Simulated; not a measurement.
C5H7BF2 at 2 levels of theory: results, times and hardware

C5H7BF2 (SMILES FB(F)CC1=CCC1) has 15 atoms, and is taken here as neutral and with spin multiplicity 1. A run at the r²SCAN-D4/def2-SVP level (147 basis functions) needed 1.2 s, on 4 threads of an Intel Xeon Platinum 8488C (Sapphire Rapids). Every run below took under ten seconds.

Neighbour distances: B–F 1.32 Å, C–C 1.33 to 1.55 Å, B–C 1.58 Å, C–H 1.07 to 1.09 Å. Single points, run with an electronic-structure code. Each run used 4 threads of an Intel Xeon Platinum 8488C (Sapphire Rapids).

Method     Basis                     Energy (hartree)  Wall time  Notes
r²SCAN-D4  def2-SVP (147 functions)  −418.82576        1.2 s      no search from other starts
HF         STO-3G (47 functions)     −411.63200        0.18 s

No cost ratio is given, since the runs differ in settings.

The r²SCAN-D4/def2-SVP run was launched with:
    dft run input.yaml --threads 4 --pin off --max-ram 7830MiB --events-out events.jsonl --progress --plain --runs-dir runs

Each time is the wall time of a single run on a host shared with other jobs, which makes it rough. The program was a development build of December 2026, and later builds may differ in speed. Unless noted, its times include a search for a lower state from other starts. The results hold for the settings shown, and need not be converged.
